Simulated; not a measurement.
# CH8N2Si3 at 3 levels of theory: results, times and hardware

CH8N2Si3 (SMILES N#C[SiH]([SiH3])N[SiH3]) has 14 atoms, and is taken here as neutral and with spin multiplicity 1. A run at the CCSD(T)/def2-SVP level (136 basis functions) took 9.0 s, on 2 threads of an Intel Xeon 6975P-C (Granite Rapids). Every run below took under ten seconds.

Neighbour distances include: Si–Si 2.35 Å, Si–N 1.73 to 1.75 Å, Si–C 1.87 Å, C–N 1.17 Å. Single points, run with an electronic-structure code. Each run used 2 threads of an Intel Xeon 6975P-C (Granite Rapids).

| Method | Basis | Energy (hartree) | Correlation energy (hartree) | Wall time | Notes |
| --- | --- | --- | --- | --- | --- |
| MP2 | def2-TZVPP (331 functions) | −1019.28684 | −0.91860 | 8.4 s | 18 frozen orbitals |
| CCSD(T) | def2-SVP (136 functions) | −1018.71668 | −0.83855 | 9.0 s | 18 frozen orbitals |

No cost ratio is given, since the runs differ in settings.

Another geometry was used too. Neighbour distances include: Si–Si 2.31 Å, Si–N 1.74 Å, Si–C 1.87 Å, C–N 1.15 Å. Single point, run with an electronic-structure code. Settings: def2-SVP (136 functions); no search from other starts. r²SCAN-D4 took 1.5 s on 2 threads of an Intel Xeon 6975P-C (Granite Rapids). Result: energy −1020.36360 hartree, HOMO–LUMO gap 4.94 eV.

The CCSD(T)/def2-SVP run was launched with `dft run input.yaml --threads 2 --pin off --max-ram 5220MiB --events-out events.jsonl --progress --plain --runs-dir runs`.

Each time is the wall time of a single run on a host shared with other jobs, which makes it rough. The program was a development build of December 2026, and later builds may differ in speed. Unless noted, its times include a search for a lower state from other starts. Results belong to these settings; their convergence is not shown here.
